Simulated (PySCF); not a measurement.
# How long does PBE0 take for C7H6F3?

C7H6F3 (SMILES FC(F)=C(F)C1[CH+]C=CC1) has 16 atoms, and is taken here with a charge of +1 and with spin multiplicity 1. An NMR calculation at the PBE0/pcSseg-1 level (200 basis functions) took 36 s in PySCF, on 1 thread of an Arm Neoverse V1. Every run below took under five minutes.

Neighbour distances: C–F 1.30 to 1.34 Å, C–C 1.33 to 1.54 Å, C–H 1.08 to 1.10 Å. NMR calculations with field gradients, computed with PySCF 2.14.0 (with in-house routines). Settings: density fitting. Each run used 1 thread of an Arm Neoverse V1.

| Method | Basis | Mean C shielding (ppm) | Mean H shielding (ppm) | HOMO–LUMO gap (eV) | Wall time | Notes |
| --- | --- | --- | --- | --- | --- | --- |
| PW91 | 6-31G (102 functions) | 51.1 | 25.36 | 0.59 | 27 s | also a triplet excitation |
| PBE0 | pcSseg-1 (200 functions) | 31.3 | 24.17 | 2.55 | 36 s | also a triplet excitation |
| ωB97X | def2-SVPD (257 functions) | 51.3 | 24.49 | 7.10 | 67 s |  |

No ratio to PW91/6-31G is drawn for PBE0/pcSseg-1 or ωB97X/def2-SVPD, since the runs differ in settings.

Times are wall-clock times, each measured once on a host shared with other jobs, which makes it rough. The results hold for the settings shown, and need not be converged.
